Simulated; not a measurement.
# Timings for TiSnO4: PBE and r²SCAN

The system is a crystal of composition TiSnO4. A run at the r²SCAN level (12 atoms, 10×6×4 k mesh) finished in 2.6 min, on 4 threads of an Intel Xeon at 2.7 GHz. Every run below took under five minutes.

Cell: 12 atoms, space group Pmc2_1, edges of 3.091, 5.059 and 9.957 Å, angles of 90°, 12.97 Å³ per atom. Single points with forces and stress, run with an electronic-structure code. Settings: no spin polarisation. Each one ran with 4 threads of an Intel Xeon at 2.7 GHz.

| Method | Basis | k mesh | Gap (eV) | Pressure (GPa) | Largest force (eV/Å) | Wall time | Notes |
| --- | --- | --- | --- | --- | --- | --- | --- |
| PBE | PAW, 420 eV | 4×4×2 | 2.48 | 0.0 | 0.012 | 6.3 s |  |
| r²SCAN | PAW, 500 eV | 10×6×4 | 2.91 | −5.8 | 0.449 | 2.6 min | also bands on a path, DOS, populations and fields on a grid |

No ratio is drawn from the two times, since the runs differ in settings.

The r²SCAN run was launched with `dft run input.yaml --threads 4 --pin off --max-ram 8192MiB --backend cpu --events-out ev --progress --plain --runs-dir out`.

Each time is the wall time of a single run on a host shared with other jobs, which makes it rough. The times of the program are those of a development build of December 2026. Gaps are read on the k mesh, which can miss the band edges. Results belong to these settings; their convergence is not shown here.
